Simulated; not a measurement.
# Mg3Zn5S8: results and run times by method

The system is a periodic cell of composition Mg3Zn5S8. A run at the r²SCAN level (64 atoms, 1×1×1 shifted k mesh) finished in 6.0 s, on one NVIDIA GB300 GPU and 8 threads of an Arm Neoverse V2. Every run below took under ten seconds.

Cell: 64 atoms, edges of 10.936 Å, angles of 90°, 20.44 Å³ per atom. Single point with forces, populations and analysis of states, run with an electronic-structure code. Settings: plane waves to 500 eV with PAW; a 1×1×1 shifted k mesh; no spin polarisation; symmetry off. r²SCAN took 6.0 s on one NVIDIA GB300 GPU and 8 threads of an Arm Neoverse V2. Result: gap 3.99 eV, largest force 0.126 eV/Å.

Starting cell: 64 atoms, space group P1, edges of 10.937 Å, angles of 90°, 20.44 Å³ per atom. Relaxation of the atoms and part of the cell, computed with an electronic-structure code. Further output: populations. Settings: plane waves to 420 eV with PAW; a 1×1×1 shifted k mesh; no spin polarisation; symmetry off. PBEsol took 7.5 s on one NVIDIA GB300 GPU and 8 threads of an Arm Neoverse V2. Result: relaxed volume 20.44 Å³/atom, gap 3.32 eV.

The r²SCAN run was launched with `dft run in.yaml --threads 8 --pin off --max-ram 118750MiB --runs-dir r --events-out ev --progress --plain --backend cuda --devices 0,`.

Each time is the wall time of a single run on a host shared with other jobs, which makes it rough. Other jobs may have used the GPU too. The times of the program are those of a development build of December 2026. Gaps are read on the k mesh, which can miss the band edges. The results hold for the settings shown, and need not be converged.
